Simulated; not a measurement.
# Timings for C4H6Li: HF and r²SCAN

C4H6Li has 11 atoms, and is taken here with a charge of +1 and with spin multiplicity 1. A run at the r²SCAN-D4/def2-SVP level (95 basis functions) took 1.3 s, on 2 threads of an Arm Neoverse V2. Every run below took under ten seconds.

Neighbour distances: C–C 1.19 to 1.34 Å, Li–C 2.31 to 2.35 Å, C–H 1.05 to 1.08 Å. No bond of normal length joins C2H4Li and C2H2, which come within 2.91 Å. Single points, computed with an electronic-structure code. Each one ran with 2 threads of an Arm Neoverse V2.

| Method | Basis | Energy (hartree) | Wall time | Notes |
| --- | --- | --- | --- | --- |
| r²SCAN-D4 | def2-SVP (95 functions) | −162.99508 | 1.3 s | no search from other starts |
| HF | STO-3G (31 functions) | −160.13189 | 0.10 s |  |

No cost ratio is given, since the runs differ in settings.

The r²SCAN-D4/def2-SVP run was launched with `dft run input.yaml --threads 2 --pin off --max-ram 4350MiB --events-out events.jsonl --progress --plain --runs-dir runs`.

Times are wall-clock times, each measured once on a shared host, where other jobs can slow it. The program was a development build of December 2026, and later builds may differ in speed. Unless noted, its times include a search for a lower state from other starts. The results hold for the settings shown, and need not be converged.
